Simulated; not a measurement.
# C6H10O6Si at 3 levels of theory: results, times and hardware

C6H10O6Si has 23 atoms, and is taken here as neutral and with spin multiplicity 3, which need not be its ground state. A run at the PBE0-D4/def2-TZVP level (469 basis functions) took 52 s, on 4 threads of an Arm Neoverse V1.

Neighbour distances include: Si–O 1.69 Å, C–O 1.21 to 1.36 Å, C–C 1.50 Å, Si–H 1.46 Å. Single points, computed with an electronic-structure code. Settings: def2-TZVP (469 functions); unrestricted; no search from other starts. Each run used 4 threads of an Arm Neoverse V1.

| Method | Energy (hartree) | Wall time | Notes |
| --- | --- | --- | --- |
| PBE-D4 | −974.90217 | 56 s | started from an earlier run |
| r²SCAN-D4 | −975.43810 | 39 s | started from an earlier run |
| PBE0-D4 | −974.93811 | 52 s |  |

No ratio to PBE-D4 is drawn for r²SCAN-D4 or PBE0-D4, because of different settings or a start from an earlier run.

The PBE0-D4 run was launched with `dft run in.yaml --threads 4 --pin off --events-out ev --progress --plain --max-ram 6963MiB`.

Times are wall-clock times, each measured once on a shared host, where other jobs can slow it. The program was a development build of December 2026, and later builds may differ in speed. Results belong to these settings; their convergence is not shown here.
